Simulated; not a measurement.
# How long does r²SCAN take for Ca2AgSn?

The system is a crystal of composition Ca2AgSn. A relaxation of cell and atoms at the r²SCAN level (4 atoms, 10×10×10 k mesh) finished in 66 s, on 1 thread of an Arm Neoverse V1. Every run below took under five minutes.

Starting cell: 4 atoms, space group Fm-3m, edges of 5.318 Å, angles of 60°, 26.58 Å³ per atom. Relaxations of cell and atoms, computed with an electronic-structure code. Settings: a 10×10×10 k mesh; no spin polarisation.

| Method | Basis | Relaxed volume (Å³/atom) | Gap (eV) | Wall time | Hardware |
| --- | --- | --- | --- | --- | --- |
| PBE | PAW, 420 eV | 27.03 | none | 22 s | 1 thread, Arm Neoverse V2 |
| r²SCAN | PAW, 500 eV | 26.50 | none | 66 s | 1 thread, Arm Neoverse V1 |

No cost ratio is given, since the runs differ in hardware and settings.

The r²SCAN run was launched with `dft run input.yaml --threads 1 --pin off --max-ram 2560MiB --backend cpu --events-out ev --progress --plain --runs-dir out`.

Each time is the wall time of a single run on a host shared with other jobs, which makes it rough. The times of the program are those of a development build of December 2026. Results belong to these settings; their convergence is not shown here.
